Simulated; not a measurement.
# CH3Cl3Ti at 3 levels of theory: results, times and hardware

CH3Cl3Ti (SMILES [CH3][Ti]([Cl])([Cl])[Cl]) has 8 atoms, and is taken here as neutral and with spin multiplicity 3, which need not be its ground state. A run at the CCSD(T)/def2-SVP level (114 basis functions) took 86 s, on 2 threads of an Arm Neoverse V2.

Neighbour distances: Ti–Cl 2.21 to 2.25 Å, Ti–C 2.41 Å, C–H 1.09 to 1.10 Å. Single points, computed with an electronic-structure code. Settings: unrestricted. Each run used 2 threads of an Arm Neoverse V2.

| Method | Basis | Energy (hartree) | Correlation energy (hartree) | Wall time | Notes |
| --- | --- | --- | --- | --- | --- |
| MP2 | def2-TZVPP (263 functions) | −2267.85518 | −1.08397 | 83 s | 21 frozen orbitals |
| CCSD(T) | def2-SVP (114 functions) | −2266.98664 | −0.85371 | 86 s | 21 frozen orbitals |

No cost ratio is given, since the runs differ in settings.

Another geometry was used too. Neighbour distances: Ti–Cl 2.17 to 2.18 Å, Ti–C 2.21 Å, C–H 1.09 Å. Single point, computed with an electronic-structure code. Settings: def2-SVP (114 functions); unrestricted; no search from other starts. r²SCAN-D4 took 16 s on 2 threads of an Arm Neoverse V2. Result: energy −2269.39649 hartree.

The CCSD(T)/def2-SVP run was launched with `dft run input.yaml --threads 2 --pin off --max-ram 5220MiB --events-out events.jsonl --progress --plain --runs-dir runs`.

Each time is the wall time of a single run on a host shared with other jobs, which makes it rough. The program was a development build of December 2026, and later builds may differ in speed. Unless noted, its times include a search for a lower state from other starts. Results belong to these settings; their convergence is not shown here.
